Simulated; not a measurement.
# CH5FOSi: results and run times by method

CH5FOSi has 9 atoms, and is taken here with a charge of +1 and with spin multiplicity 2. A run at the r²SCAN-D4/def2-SVP level (85 basis functions) took 5.1 s, on 2 threads of an Intel Xeon at 2.5 GHz (Skylake/Cascade Lake). Every run below took under ten seconds.

Neighbour distances include: C–F 1.39 Å, C–O 1.30 Å, Si–H 1.45 to 1.46 Å, O–H 0.97 Å. No bond of normal length joins CH2FO and SiH3, which come within 2.31 Å. Single points, computed with an electronic-structure code. Settings: unrestricted. Each run used 2 threads of an Intel Xeon at 2.5 GHz (Skylake/Cascade Lake).

| Method | Basis | Energy (hartree) | Wall time | Notes |
| --- | --- | --- | --- | --- |
| r²SCAN-D4 | def2-SVP (85 functions) | −504.89209 | 5.1 s | no search from other starts |
| HF | STO-3G (29 functions) | −497.50697 | 1.0 s |  |

No ratio is drawn from the two times, since the runs differ in settings.

The r²SCAN-D4/def2-SVP run was launched with `dft run input.yaml --threads 2 --pin off --max-ram 4350MiB --events-out events.jsonl --progress --plain --runs-dir runs`.

Each time is the wall time of a single run on a host shared with other jobs, which makes it rough. The times of the program are those of a development build of December 2026. Unless noted, its times include a search for a lower state from other starts. Results belong to these settings; their convergence is not shown here.
